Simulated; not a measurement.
# What PBE and CCSD(T) cost for Mg2S3

Mg2S3 has 5 atoms, and is taken here as neutral and with spin multiplicity 1. A run at the CCSD(T)/def2-TZVPP level (190 basis functions) took 64 s, on 4 threads of an Arm Neoverse V1, building on an earlier run. Every run below took under five minutes.

Neighbour distances: S–S 2.16 Å, Mg–S 2.31 to 2.34 Å, Mg–Mg 2.90 Å. Single points, computed with an electronic-structure code. Settings: no search from other starts; started from an earlier run. Each one ran with 4 threads of an Arm Neoverse V1.

| Method | Basis | Energy (hartree) | Correlation energy (hartree) | HOMO–LUMO gap (eV) | Dipole (D) | Wall time | Notes |
| --- | --- | --- | --- | --- | --- | --- | --- |
| PBE-D4 | def2-TZVP (175 functions) | −1594.17858 | – | 1.68 | 1.77 | 1.9 s | also forces |
| r²SCAN-D4 | def2-TZVP (175 functions) | −1594.79800 | – | 2.15 | – | 3.9 s |  |
| PBE0-D4 | def2-TZVP (175 functions) | −1594.30577 | – | 3.31 | – | 2.9 s |  |
| r²SCANh-D4 | def2-TZVP (175 functions) | −1594.78692 | – | 2.73 | – | 4.5 s |  |
| ωB97M-V | def2-TZVP (175 functions) | −1594.84648 | – | 6.70 | – | 8.0 s |  |
| MP2 | def2-TZVP (175 functions) | −1592.88798 | −0.88925 | – | – | 1.7 s | 17 frozen orbitals |
| CCSD(T) | def2-TZVPP (190 functions) | −1592.98176 | −0.98284 | – | – | 64 s | 17 frozen orbitals |

No ratio to PBE-D4/def2-TZVP is drawn for the higher levels, since the runs differ in settings.

The CCSD(T)/def2-TZVPP run was launched with `dft run in.yaml --threads 4 --pin off --events-out ev --progress --plain --max-ram 4787MiB`.

Times are wall-clock times, each measured once on a host shared with other jobs, which makes it rough. The program was a development build of December 2026, and later builds may differ in speed. Results belong to these settings; their convergence is not shown here.
